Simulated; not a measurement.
How long does CCSD(T) take for C3H4F2?

C3H4F2 (SMILES FC1(F)CC1) has 9 atoms, and is taken here as neutral and with spin multiplicity 1. A run at the CCSD(T)/cc-pVDZ level (90 basis functions) finished in 32 s, on 1 thread of an Arm Neoverse V2. Every run below took under a minute.

Neighbour distances: C–F 1.34 Å, C–C 1.47 to 1.54 Å, C–H 1.08 Å. Single points, computed with an electronic-structure code. Settings: cc-pVDZ (90 functions). Hardware for each run: 1 thread of an Arm Neoverse V2.

Method   Energy (hartree)  Correlation energy (hartree)  HOMO–LUMO gap (eV)  Wall time  Notes
PBE      −316.03783        –                             7.46                6.3 s
revPBE   −316.28084        –                             7.45                6.3 s
r²SCAN   −316.23202        –                             8.35                13 s
HF       −314.78264        –                             17.14               2.7 s
HSE06    −316.04394        –                             9.31                7.5 s
PBE0     −316.05837        –                             10.11               7.2 s
ωB97M-V  −316.27876        –                             14.34               59 s
B2PLYP   −316.10241        –                             –                   11 s       5 frozen orbitals
MP2      −315.55738        −0.77473                      –                   3.3 s      5 frozen orbitals
RPA@PBE  −315.92619        −1.18313                      –                   11 s       5 frozen orbitals
CCSD(T)  −315.61156        −0.82891                      –                   32 s       5 frozen orbitals

At the same numerical settings on the same kind of machine, B2PLYP took about 1.7 times as long as PBE, MP2 about 0.52 times and RPA@PBE about 1.8 times. A ratio under one can come from fewer iterations or a quieter host. No ratio to PBE is drawn for r²SCAN or CCSD(T), since the runs differ in settings. MP2 gives 93 % of the correlation energy of CCSD(T).

The CCSD(T) run was launched with:
    dft run input.yaml --threads 1 --pin off --max-ram 2610MiB --events-out events.jsonl --progress --plain --runs-dir runs

Each time is the wall time of a single run on a shared host, where other jobs can slow it. The program was a development build of December 2026, and later builds may differ in speed. Unless noted, its times include a search for a lower state from other starts. The results hold for the settings shown, and need not be converged.
